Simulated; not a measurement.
# Timings for PdI2: PBE, MP2 and more

PdI2 has 3 atoms, and is taken here as neutral and with spin multiplicity 1. A run at the MP2/def2-TZVP level (140 basis functions) took 3.9 s, on 4 threads of an Arm Neoverse N1, building on an earlier run. Every run below took under five minutes.

Neighbour distances: Pd–I 2.49 Å. Single points, computed with an electronic-structure code. Settings: no search from other starts. Each one ran with 4 threads of an Arm Neoverse N1.

| Method | Basis | Energy (hartree) | Correlation energy (hartree) | HOMO–LUMO gap (eV) | Wall time | Notes |
| --- | --- | --- | --- | --- | --- | --- |
| LDA | def2-TZVP (140 functions) | −722.32621 | – | – | 4.6 s | core potential; started from an earlier run |
| PBE-D4 | def2-TZVP (140 functions) | −723.37124 | – | – | 8.5 s | core potential; started from an earlier run |
| r²SCAN-D4 | def2-TZVP (140 functions) | −723.63998 | – | – | 21 s | core potential; started from an earlier run |
| HF | STO-3G (81 functions) | −18590.81452 | – | 10.94 | 8.5 s |  |
| CAM-B3LYP-D4 | def2-TZVP (140 functions) | −723.31309 | – | 3.51 | 19 s | core potential; started from an earlier run |
| HSE06-D4 | def2-TZVP (140 functions) | −723.36834 | – | 0.63 | 16 s | core potential; started from an earlier run |
| ωB97M-V | def2-TZVP (140 functions) | −723.22764 | – | 5.28 | 77 s | core potential; started from an earlier run |
| MP2 | def2-TZVP (140 functions) | −721.84145 | −1.45775 | – | 3.9 s | 8 frozen orbitals; core potential; started from an earlier run |

No ratio to PBE-D4/def2-TZVP is drawn for the higher levels, because of a start from an earlier run.

The MP2/def2-TZVP run was launched with `dft run in.yaml --threads 4 --pin off --events-out ev --progress --plain --max-ram 3916MiB`.

Times are wall-clock times, each measured once on a shared host, where other jobs can slow it. The program was a development build of December 2026, and later builds may differ in speed. Results belong to these settings; their convergence is not shown here.
